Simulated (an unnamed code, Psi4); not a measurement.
# SbH2I: results and run times by method

SbH2I has 4 atoms, and is taken here as neutral and with spin multiplicity 3, which need not be its ground state. A run at the CCSD/def2-SVP level (62 basis functions) finished in 19 s in Psi4, on 1 thread of an Intel Xeon 6975P-C (Granite Rapids).

Neighbour distances: Sb–I 2.74 Å, Sb–H 1.71 Å. Single points, computed with the unnamed code. Settings: def2-TZVP (112 functions); unrestricted; no search from other starts; core potential. Each one ran with 4 threads of an Arm Neoverse V2.
- PBE-D4 (started from an earlier run): 1.0 s; energy −539.05507 hartree
- r²SCAN-D4 (started from an earlier run): 2.5 s; energy −539.27931 hartree
- PBE0-D4: 1.4 s; energy −539.08835 hartree

No ratio to PBE-D4 is drawn for r²SCAN-D4 or PBE0-D4, because of different settings or a start from an earlier run.

Another geometry was used too. Neighbour distances: Sb–I 2.69 Å, Sb–H 1.70 Å. Single points, run with Psi4 1.11. Settings: def2-SVP (62 functions); unrestricted; core potential. Hardware for each run: 1 thread of an Intel Xeon 6975P-C (Granite Rapids).
- HF (also forces): 4.5 s; energy −536.96238 hartree, dipole 0.25 D
- MP2 (8 frozen orbitals): 2.8 s; energy −537.19373 hartree, correlation energy −0.23136 hartree
- CCSD (8 frozen orbitals): 19 s; energy −537.22257 hartree, correlation energy −0.26020 hartree

No ratio to HF is drawn for MP2 or CCSD, since the runs differ in settings. MP2 gives 89 % of the correlation energy of CCSD.

The CCSD/def2-SVP run was launched with `python h2isb.py`.

Times are wall-clock times, each measured once on a host shared with other jobs, which makes it rough. The unnamed code was a development build of December 2026, and later builds may differ in speed. The results hold for the settings shown, and need not be converged.
